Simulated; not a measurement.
# How long does HSE06 take for BSi63C63?

The system is a supercell of composition BSi63C63. A run at the HSE06 level (127 atoms, 1×1×1 shifted k mesh) needed 60 s, on one NVIDIA H100 GPU and 4 threads of an AMD EPYC 7R13 (Zen 3), building on an earlier run. Every run below took under five minutes.

Cell: 127 atoms, edges of 12.388 Å, angles of 60°, 10.58 Å³ per atom. Single points with forces, run with an electronic-structure code. Settings: spin-polarised; total moment held. Hardware for each run: one NVIDIA H100 GPU and 4 threads of an AMD EPYC 7R13 (Zen 3).

| Method | Basis | k mesh | Gap (eV) | Largest force (eV/Å) | Net moment (μB) | Wall time | Notes |
| --- | --- | --- | --- | --- | --- | --- | --- |
| PBE | PAW (an earlier set), 420 eV | 2×2×2 shifted | none | 0.299 | 1.00 | 26 s | started from an earlier run; also populations, field gradients and analysis of states |
| r²SCAN | PAW (an earlier set), 500 eV | 2×2×2 shifted | none | 0.303 | 1.00 | 13 s |  |
| HSE06 | PAW (an earlier set), 420 eV | 1×1×1 shifted | – | 0.168 | – | 60 s | started from an earlier run; also populations, field gradients and analysis of states |

No ratio to PBE is drawn for r²SCAN or HSE06, since the runs differ in settings. At one k point in this cell, the results of HSE06 may be off.

Each time is the wall time of a single run on a host shared with other jobs, which makes it rough. Other jobs may have used the GPU too. The program was a development build of December 2026, and later builds may differ in speed. With spin, its times can include a search for a lower state. The results hold for the settings shown, and need not be converged.
